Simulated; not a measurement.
# Timings for C3H3AlF: r²SCAN, CCSD(T) and more

C3H3AlF has 8 atoms, and is taken here as neutral and with spin multiplicity 2. A run at the CCSD(T)/def2-SVP level (89 basis functions) took 21 s, on 2 threads of an Intel Xeon Platinum 8259CL (Cascade Lake).

Neighbour distances: Al–F 1.67 Å, Al–C 1.93 to 2.28 Å, C–C 1.42 Å, C–H 1.10 to 1.11 Å. Single points, run with an electronic-structure code. Settings: unrestricted. Each one ran with 2 threads of an Intel Xeon Platinum 8259CL (Cascade Lake).

| Method | Basis | Energy (hartree) | Correlation energy (hartree) | Dipole (D) | Wall time | Notes |
| --- | --- | --- | --- | --- | --- | --- |
| PBE0 | def2-TZVPD (221 functions) | −458.13385 | – | 1.83 | 12 s | also forces |
| MP2 | def2-TZVPP (208 functions) | −457.57265 | −0.75617 | – | 7.5 s | 9 frozen orbitals |
| CCSD(T) | def2-SVP (89 functions) | −457.13436 | −0.65903 | – | 21 s | 9 frozen orbitals |

No ratio to PBE0/def2-TZVPD is drawn for MP2/def2-TZVPP or CCSD(T)/def2-SVP, since the runs differ in settings. ⟨S²⟩ of the unrestricted determinant reaches 0.94, against 0.75 for a pure spin state.

Another geometry was used too. Neighbour distances: Al–F 1.65 Å, Al–C 1.97 to 2.32 Å, C–C 1.39 Å, C–H 1.08 Å. Single point, computed with an electronic-structure code. Settings: def2-SVP (89 functions); unrestricted; no search from other starts. r²SCAN-D4 took 3.3 s on 2 threads of an Intel Xeon Platinum 8259CL (Cascade Lake). Result: energy −458.01016 hartree.

The CCSD(T)/def2-SVP run was launched with `dft run input.yaml --threads 2 --pin off --max-ram 4350MiB --events-out events.jsonl --progress --plain --runs-dir runs`.

Each time is the wall time of a single run on a shared host, where other jobs can slow it. The program was a development build of December 2026, and later builds may differ in speed. Unless noted, its times include a search for a lower state from other starts. The results hold for the settings shown, and need not be converged.
